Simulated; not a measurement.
# How long does r²SCAN take for Ge3F8?

The system is a periodic cell of composition Ge3F8. A relaxation of cell and atoms at the r²SCAN level (22 atoms, 4×4×2 k mesh) took 2.8 min, on 4 threads of an Arm Neoverse V2. Every run below took under five minutes.

Starting cell: 22 atoms, space group P2_1/c, edges of 5.295, 5.341 and 12.796 Å, angles of 90°, 112.2° and 90°, 15.23 Å³ per atom. Relaxations of cell and atoms, run with an electronic-structure code. Settings: no spin polarisation.

| Method | Basis | k mesh | Relaxed volume (Å³/atom) | Gap (eV) | Wall time | Hardware | Notes |
| --- | --- | --- | --- | --- | --- | --- | --- |
| PBE | PAW, 420 eV | 6×4×2 | 15.64 | 4.18 | 2.2 min | 4 threads, Intel Xeon 6975P-C (Granite Rapids) | also fields on a grid |
| r²SCAN | PAW, 500 eV | 4×4×2 | 13.61 | 5.10 | 2.8 min | 4 threads, Arm Neoverse V2 |  |

No ratio is drawn from the two times, since the runs differ in hardware and settings.

The r²SCAN run was launched with `dft run input.yaml --threads 4 --pin off --max-ram 8192MiB --backend cpu --events-out ev --progress --plain --runs-dir out`.

Times are wall-clock times, each measured once on a host shared with other jobs, which makes it rough. The program was a development build of December 2026, and later builds may differ in speed. Gaps are read on the k mesh, which can miss the band edges. Results belong to these settings; their convergence is not shown here.
